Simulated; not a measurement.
# CH3FSi2: results and run times by method

CH3FSi2 has 7 atoms, and is taken here as neutral and with spin multiplicity 1. A run at the CCSD(T)/def2-TZVPP level (188 basis functions) needed 44 s, on 2 threads of an Arm Neoverse V1. Every run below took under a minute.

Neighbour distances include: Si–Si 2.24 Å, Si–C 1.82 to 2.30 Å, C–F 1.35 Å, Si–H 1.48 to 1.49 Å. Single points, run with an electronic-structure code. Settings: def2-TZVPP (188 functions). Each one ran with 2 threads of an Arm Neoverse V1.

| Method | Energy (hartree) | Correlation energy (hartree) | HOMO–LUMO gap (eV) | Wall time | Notes |
| --- | --- | --- | --- | --- | --- |
| PBE-D4 | −718.26127 | – | – | 2.1 s |  |
| r²SCAN-D4 | −718.57255 | – | – | 4.3 s |  |
| B3LYP-D4 | −718.74057 | – | – | 2.7 s |  |
| PBE0-D4 | −718.30670 | – | 3.69 | 2.9 s |  |
| ωB97M-V | −718.60335 | – | – | 10 s |  |
| CCSD(T) | −717.55443 | −0.70992 | – | 44 s | 12 frozen orbitals |

With matching settings and hardware, r²SCAN-D4 took about 2.0 times as long as PBE-D4, ωB97M-V about 4.7 times and CCSD(T) about 21 times.

The CCSD(T) run was launched with `dft run in.yaml --threads 2 --pin off --events-out ev --progress --plain --max-ram 4352MiB`.

Each time is the wall time of a single run on a shared host, where other jobs can slow it. The program was a development build of December 2026, and later builds may differ in speed. Unless noted, its times include a search for a lower state from other starts. The results hold for the settings shown, and need not be converged.
